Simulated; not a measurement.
# The cost of calculations on Ga3HO5

Ga3HO5 has 9 atoms, and is taken here as neutral and with spin multiplicity 1. A run at the CCSD(T)/def2-SVP level (171 basis functions) took 2.2 min, on 4 threads of an Arm Neoverse V1, building on an earlier run.

Neighbour distances: Ga–Ga 2.54 to 2.94 Å, Ga–O 1.79 to 1.99 Å, O–O 1.39 Å, O–H 0.98 Å. Single points, computed with an electronic-structure code. Settings: no search from other starts. Each one ran with 4 threads of an Arm Neoverse V1.

| Method | Basis | Energy (hartree) | Correlation energy (hartree) | HOMO–LUMO gap (eV) | Dipole (D) | Wall time | Notes |
| --- | --- | --- | --- | --- | --- | --- | --- |
| BLYP-D4 | def2-TZVP (305 functions) | −6151.72228 | – | 0.84 | – | 6.0 s | started from an earlier run |
| PBE-D4 | def2-TZVP (305 functions) | −6150.28024 | – | 0.86 | – | 6.0 s | started from an earlier run |
| r²SCAN | def2-SVP (171 functions) | −6150.09755 | – | – | 2.97 | 7.5 s | also forces |
| HF | 6-31G (128 functions) | −6143.53321 | – | 7.81 | – | 1.9 s |  |
| B3LYP-D4 | def2-TZVP (305 functions) | −6151.65333 | – | 2.42 | – | 14 s | started from an earlier run |
| PBE0-D4 | def2-TZVP (305 functions) | −6150.34157 | – | 2.83 | – | 20 s | started from an earlier run |
| MP2 | def2-TZVP (305 functions) | −6146.65345 | −1.87209 | – | – | 27 s | 32 frozen orbitals; started from an earlier run |
| RPA@PBE | def2-TZVP (305 functions) | −6147.36956 | −2.77657 | – | – | 16 s | 32 frozen orbitals; started from an earlier run |
| CCSD(T) | def2-SVP (171 functions) | −6145.16738 | −1.61152 | – | – | 2.2 min | 32 frozen orbitals; started from an earlier run |

No ratio to PBE-D4/def2-TZVP is drawn for the higher levels, because of different settings or a start from an earlier run.

The CCSD(T)/def2-SVP run was launched with `dft run in.yaml --threads 4 --pin off --events-out ev --progress --plain --max-ram 4787MiB`.

Each time is the wall time of a single run on a host shared with other jobs, which makes it rough. The times of the program are those of a development build of December 2026. Results belong to these settings; their convergence is not shown here.
